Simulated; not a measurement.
# Mo3Bi at 2 levels of theory: results, times and hardware

The system is a crystal of composition Mo3Bi. A run at the r²SCAN level (8 atoms, 6×6×6 k mesh) took 26 s, on 1 thread of an Intel Xeon at 2.7 GHz. Every run below took under a minute.

Cell: 8 atoms, space group Pm-3n, edges of 5.198 Å, angles of 90°, 17.55 Å³ per atom. Single points with forces and stress, computed with an electronic-structure code. Settings: no spin polarisation. Each one ran with 1 thread of an Intel Xeon at 2.7 GHz.

| Method | Basis | k mesh | Gap (eV) | Pressure (GPa) | Wall time |
| --- | --- | --- | --- | --- | --- |
| PBE | PAW, 420 eV | 4×4×4 | none | 0.3 | 5.6 s |
| r²SCAN | PAW, 500 eV | 6×6×6 | none | −3.4 | 26 s |

No ratio is drawn from the two times, since the runs differ in settings.

The r²SCAN run was launched with `dft run input.yaml --threads 1 --pin off --max-ram 2560MiB --backend cpu --events-out ev --progress --plain --runs-dir out`.

Each time is the wall time of a single run on a shared host, where other jobs can slow it. The program was a development build of December 2026, and later builds may differ in speed. The results hold for the settings shown, and need not be converged.
